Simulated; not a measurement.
# CrMn at 2 levels of theory: results, times and hardware

The system is a crystal of composition CrMn. A relaxation of cell and atoms at the r²SCAN level (2 atoms, 14×14×14 k mesh) finished in 87 s, on 1 thread of an Arm Neoverse V1. Every run below took under five minutes.

Starting cell: 2 atoms, space group Pm-3m, edges of 3.041 Å, angles of 90°, 14.06 Å³ per atom. Relaxation of cell and atoms, computed with an electronic-structure code. Further output: populations. Settings: plane waves to 500 eV with PAW; a 14×14×14 k mesh; spin-polarised. r²SCAN took 87 s on 1 thread of an Arm Neoverse V1. Result: relaxed volume 14.09 Å³/atom, no gap, net moment 0.75 μB.

Starting cell: 2 atoms, space group Pm-3m, edges of 2.781 Å, angles of 90°, 10.75 Å³ per atom. Relaxation of cell and atoms, run with an electronic-structure code. Settings: plane waves to 420 eV with PAW; a 16×16×16 k mesh; no spin polarisation. PBEsol took 13 s on 1 thread of an Arm Neoverse V1. Result: relaxed volume 10.75 Å³/atom, no gap.

The r²SCAN run was launched with `dft run input.yaml --threads 1 --pin off --max-ram 2560MiB --backend cpu --events-out ev --progress --plain --runs-dir out`.

Each time is the wall time of a single run on a host shared with other jobs, which makes it rough. The times of the program are those of a development build of December 2026. With spin, its times can include a search for a lower state. Some runs may not have reached the lowest state. Results belong to these settings; their convergence is not shown here.
